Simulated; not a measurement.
GaSi126: results and run times by method

The system is a supercell of composition GaSi126. A run at the HSE06 level (127 atoms, 1×1×1 shifted k mesh) needed 3.8 min, on one NVIDIA H100 GPU and 4 threads of an AMD EPYC 7R13 (Zen 3).

Cell: 127 atoms, edges of 15.471 Å, angles of 60°, 20.62 Å³ per atom. Single points with forces, run with an electronic-structure code. Settings: a 1×1×1 shifted k mesh; spin-polarised; total moment held. Each run used one NVIDIA H100 GPU and 4 threads of an AMD EPYC 7R13 (Zen 3).

Method  Basis                         Gap (eV)  Largest force (eV/Å)  Net moment (μB)  Wall time
r²SCAN  PAW (an earlier set), 500 eV  0.03      0.128                 1.00             15 s
HSE06   PAW (an earlier set), 420 eV  –         0.181                 –                3.8 min

No cost ratio is given, since the runs differ in settings. At one k point in this cell, the results of HSE06 may be off.

Each time is the wall time of a single run on a shared host, where other jobs can slow it. Other jobs may have used the GPU too. The program was a development build of December 2026, and later builds may differ in speed. With spin, its times can include a search for a lower state. Gaps lie between the cell's highest filled and lowest empty level on the k mesh. Results belong to these settings; their convergence is not shown here.
